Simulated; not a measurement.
# HfHCl: results and run times by method

HfHCl has 3 atoms, and is taken here with a charge of +1 and with spin multiplicity 4, which need not be its ground state. A run at the CCSD(T)/def2-QZVPP level (181 basis functions) needed 51 s, on one NVIDIA H100 GPU and 2 threads of an AMD EPYC 7R13 (Zen 3).

Neighbour distances: Hf–Cl 2.38 Å, Hf–H 1.92 Å. Single points, computed with an electronic-structure code. Settings: unrestricted; core potential.

| Method | Basis | Energy (hartree) | Correlation energy (hartree) | Wall time | Hardware | Notes |
| --- | --- | --- | --- | --- | --- | --- |
| PBE | def2-SVP (55 functions) | −508.08830 | – | 13 s | 1 thread, Arm Neoverse V1 |  |
| r²SCAN | def2-SVP (55 functions) | −508.25675 | – | 49 s | 1 thread, Arm Neoverse V1 | also forces |
| HF | def2-SVP (55 functions) | −507.07230 | – | 2.6 s | 1 thread, Arm Neoverse V1 |  |
| B3LYP | def2-SVP (55 functions) | −508.29103 | – | 9.0 s | 1 thread, Arm Neoverse V1 |  |
| CAM-B3LYP | def2-SVP (55 functions) | −508.21662 | – | 11 s | 1 thread, Arm Neoverse V1 |  |
| HSE06 | def2-SVP (55 functions) | −508.08281 | – | 11 s | 1 thread, Arm Neoverse V1 |  |
| B2PLYP | def2-SVP (55 functions) | −507.93621 | – | 13 s | 1 thread, Arm Neoverse V1 | 9 frozen orbitals |
| RPA@PBE | def2-SVP (55 functions) | −507.37475 | −0.34314 | 19 s | 1 thread, Arm Neoverse V1 | 9 frozen orbitals |
| CCSD(T) | def2-SVP (55 functions) | −507.37594 | −0.30363 | 33 s | 1 thread, Arm Neoverse V1 | 5 frozen orbitals |
| CCSD(T) | def2-QZVPP (181 functions) | −507.54072 | −0.28356 | 51 s | 1 × NVIDIA H100 + 2 threads, AMD EPYC 7R13 (Zen 3) | 9 frozen orbitals |
| CCSDT(Q) | def2-SVP (55 functions) | −507.26329 | −0.19098 | 89 s | 1 thread, Arm Neoverse V1 | 9 frozen orbitals |

No ratio to PBE/def2-SVP is drawn for the higher levels, because of different hardware or settings or searches for a lower state.

The CCSD(T)/def2-QZVPP run was launched with `dft run in.yaml --threads 2 --pin off --events-out ev --progress --plain --max-ram 24576MiB --backend cuda --devices 0, --max-vram 18GiB`.

Each time is the wall time of a single run on a shared host, where other jobs can slow it. Other jobs may have used the GPU too. The program was a development build of December 2026, and later builds may differ in speed. Unless noted, its times include a search for a lower state from other starts. Results belong to these settings; their convergence is not shown here.
